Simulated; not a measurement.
# H6TeO6 at 2 levels of theory: results, times and hardware

The system is a periodic cell of composition H6TeO6. A run at the r²SCAN level (13 atoms, 6×5×5 k mesh) finished in 2.0 min, on 1 thread of an Arm Neoverse V1.

Cell: 13 atoms, space group P1, edges of 5.567, 5.583 and 5.699 Å, angles of 92.2°, 118.3° and 117.1°, 10.10 Å³ per atom. Single points with forces, stress, populations and field gradients, computed with an electronic-structure code. Settings: a 6×5×5 k mesh; no spin polarisation. Hardware for each run: 1 thread of an Arm Neoverse V1.
- PBE (plane waves to 420 eV with PAW): 58 s; gap 2.04 eV, pressure 0.4 GPa, largest force 0.412 eV/Å
- r²SCAN (plane waves to 500 eV with PAW; also fields on a grid): 2.0 min; gap 2.65 eV, pressure −4.4 GPa, largest force 0.812 eV/Å

No cost ratio is given, since the runs differ in settings.

The r²SCAN run was launched with `dft run input.yaml --threads 1 --pin off --max-ram 2560MiB --backend cpu --events-out ev --progress --plain --runs-dir out`.

Times are wall-clock times, each measured once on a host shared with other jobs, which makes it rough. The times of the program are those of a development build of December 2026. Gaps are read on the k mesh, which can miss the band edges. The results hold for the settings shown, and need not be converged.
